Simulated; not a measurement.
# What PBE and CCSD(T) cost for CH3Te

CH3Te has 5 atoms, and is taken here with a charge of +1 and with spin multiplicity 1. A run at the CCSD(T)/def2-TZVPP level (123 basis functions) took 9.0 s, on 2 threads of an Arm Neoverse V2. Every run below took under ten seconds.

Neighbour distances: C–Te 2.12 Å, Te–H 1.66 to 1.67 Å, C–H 1.11 Å. Single points, run with an electronic-structure code. Settings: def2-TZVPP (123 functions); core potential. Each one ran with 2 threads of an Arm Neoverse V2.
- PBE-D4: 0.80 s; energy −307.40938 hartree
- r²SCAN-D4: 1.6 s; energy −307.54542 hartree
- B3LYP-D4: 1.0 s; energy −307.56759 hartree
- PBE0-D4: 0.95 s; energy −307.42743 hartree, HOMO–LUMO gap 3.63 eV
- ωB97M-V: 3.7 s; energy −307.41287 hartree
- CCSD(T) (5 frozen orbitals): 9.0 s; energy −306.80668 hartree, correlation energy −0.62130 hartree

On like hardware and at like settings, ωB97M-V took about 2.2 times as long as r²SCAN-D4, and CCSD(T) about 5.5 times. No ratio to r²SCAN-D4 is drawn for PBE0-D4, because of a very short run.

The CCSD(T) run was launched with `dft run in.yaml --threads 2 --pin off --events-out ev --progress --plain --max-ram 4352MiB`.

Each time is the wall time of a single run on a host shared with other jobs, which makes it rough. The program was a development build of December 2026, and later builds may differ in speed. Unless noted, its times include a search for a lower state from other starts. The results hold for the settings shown, and need not be converged.
